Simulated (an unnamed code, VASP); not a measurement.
# Timings for PtGeBr6: PBE and r²SCAN

The system is a crystal of composition PtGeBr6. A relaxation of cell and atoms at the r²SCAN+rVV10 level (8 atoms, 6×6×2 k mesh) finished in 2.7 h in VASP, with 1 MPI rank on an Intel Xeon (Emerald Rapids).

Starting cell: 8 atoms, space group P4/mmm, edges of 3.946, 3.946 and 12.667 Å, angles of 90°, 24.66 Å³ per atom. Relaxation of cell and atoms, run with VASP 6.6.1. Settings: plane waves to 550 eV with PAW (Br, Ge_d, Pt); a 6×6×2 k mesh; no spin polarisation. r²SCAN+rVV10 took 2.7 h with 1 MPI rank on an Intel Xeon (Emerald Rapids). Result: relaxed volume 24.93 Å³/atom, no gap.

The time of r²SCAN+rVV10 includes a first relaxation with PBE, which took 55 min.

Starting cell: 8 atoms, space group P4/mmm, edges of 6.384, 6.384 and 6.044 Å, angles of 90°, 30.79 Å³ per atom. Relaxation of cell and atoms, run with the unnamed code. Further output: fields on a grid. Settings: plane waves to 420 eV with PAW; a 6×6×6 k mesh; no spin polarisation; PBE. Result: relaxed volume 32.05 Å³/atom, no gap.

Each step of the r²SCAN+rVV10 run was launched with `mpirun -np 1 vasp_std > vasp.out`.

Each time is the wall time of a single run on a shared host, where other jobs can slow it. The unnamed code was a development build of December 2026. The results hold for the settings shown, and need not be converged.
